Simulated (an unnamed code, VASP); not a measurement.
How long does r²SCAN take for RuSbS?

The system is a crystal of composition RuSbS. A relaxation of cell and atoms at the r²SCAN+rVV10 level (6 atoms, 8×8×2 k mesh) took 79 min in VASP, with 1 MPI rank on an Intel Xeon (Emerald Rapids).

Starting cell: 6 atoms, space group P4/nmm, edges of 3.157, 3.157 and 12.204 Å, angles of 90°, 20.27 Å³ per atom. Relaxation of cell and atoms, run with VASP 6.6.1. Settings: plane waves to 550 eV with PAW (Ru_pv, S, Sb); an 8×8×2 k mesh; no spin polarisation. r²SCAN+rVV10 took 79 min with 1 MPI rank on an Intel Xeon (Emerald Rapids). Result: relaxed volume 20.10 Å³/atom, no gap.

The time of r²SCAN+rVV10 includes a first relaxation with PBE, which took 18 min.

Starting cell: 6 atoms, edges of 3.816, 3.859 and 8.927 Å, angles of 90°, 90.9° and 89°, 21.90 Å³ per atom. Relaxation of cell and atoms, run with the unnamed code. Settings: plane waves to 420 eV with PAW; a 4×4×2 k mesh; no spin polarisation; PBEsol. Result: relaxed volume 22.49 Å³/atom, no gap.

Each step of the r²SCAN+rVV10 run was launched with:
    mpirun -np 1 vasp_std > vasp.out

Times are wall-clock times, each measured once on a host shared with other jobs, which makes it rough. The unnamed code was a development build of December 2026. The results hold for the settings shown, and need not be converged.
